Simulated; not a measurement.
Timings for C6H6O: HF and r²SCAN

C6H6O (SMILES C=C1CC=CC1=O) has 13 atoms, and is taken here as neutral and with spin multiplicity 1. A run at the r²SCAN-D4/def2-SVP level (128 basis functions) took 4.8 s, on 2 threads of an Intel Xeon at 2.5 GHz (Skylake/Cascade Lake). Every run below took under ten seconds.

Neighbour distances: C–O 1.21 Å, C–C 1.33 to 1.50 Å, C–H 1.07 to 1.09 Å. Single points, run with an electronic-structure code. Each one ran with 2 threads of an Intel Xeon at 2.5 GHz (Skylake/Cascade Lake).

Method     Basis                     Energy (hartree)  Wall time  Notes
r²SCAN-D4  def2-SVP (128 functions)  −307.03137        4.8 s      no search from other starts
HF         STO-3G (41 functions)     −301.68999        0.71 s

No cost ratio is given, since the runs differ in settings.

The r²SCAN-D4/def2-SVP run was launched with:
    dft run input.yaml --threads 2 --pin off --max-ram 4350MiB --events-out events.jsonl --progress --plain --runs-dir runs

Times are wall-clock times, each measured once on a shared host, where other jobs can slow it. The program was a development build of December 2026, and later builds may differ in speed. Unless noted, its times include a search for a lower state from other starts. The results hold for the settings shown, and need not be converged.
